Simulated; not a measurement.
# CH3AlO2 at 4 levels of theory: results, times and hardware

CH3AlO2 has 7 atoms, and is taken here with a charge of −1 and with spin multiplicity 2. A run at the CCSD(T)/def2-SVPD level (114 basis functions) took 69 s, on 2 threads of an AMD EPYC (Zen 3). Every run below took under five minutes.

Neighbour distances include: Al–O 1.83 Å, Al–C 2.28 Å, C–O 1.41 Å, Al–H 1.65 Å. Single points, run with an electronic-structure code. Settings: unrestricted. Each run used 2 threads of an AMD EPYC (Zen 3).

| Method | Basis | Energy (hartree) | Correlation energy (hartree) | Wall time | Notes |
| --- | --- | --- | --- | --- | --- |
| PBE0 | def2-TZVPD (187 functions) | −432.62587 | – | 24 s | also forces |
| MP2 | def2-TZVPPD (216 functions) | −432.12871 | −0.72438 | 15 s | 8 frozen orbitals |
| CCSD(T) | def2-SVPD (114 functions) | −431.74470 | −0.64159 | 69 s | 8 frozen orbitals |

No ratio to PBE0/def2-TZVPD is drawn for MP2/def2-TZVPPD or CCSD(T)/def2-SVPD, since the runs differ in settings. The highest filled level lies above zero in at least one run, where the extra charge is then held only by the finite basis.

Another geometry was used too. Neighbour distances include: Al–O 1.85 Å, Al–C 2.27 Å, C–O 1.37 Å, Al–H 1.69 Å. Single point, computed with an electronic-structure code. Settings: def2-SVPD (114 functions); unrestricted; no search from other starts. r²SCAN-D4 took 7.2 s on 2 threads of an AMD EPYC (Zen 3). Result: energy −432.52566 hartree.

The CCSD(T)/def2-SVPD run was launched with `dft run input.yaml --threads 2 --pin off --max-ram 4350MiB --events-out events.jsonl --progress --plain --runs-dir runs`.

Each time is the wall time of a single run on a shared host, where other jobs can slow it. The program was a development build of December 2026, and later builds may differ in speed. Unless noted, its times include a search for a lower state from other starts. The results hold for the settings shown, and need not be converged.
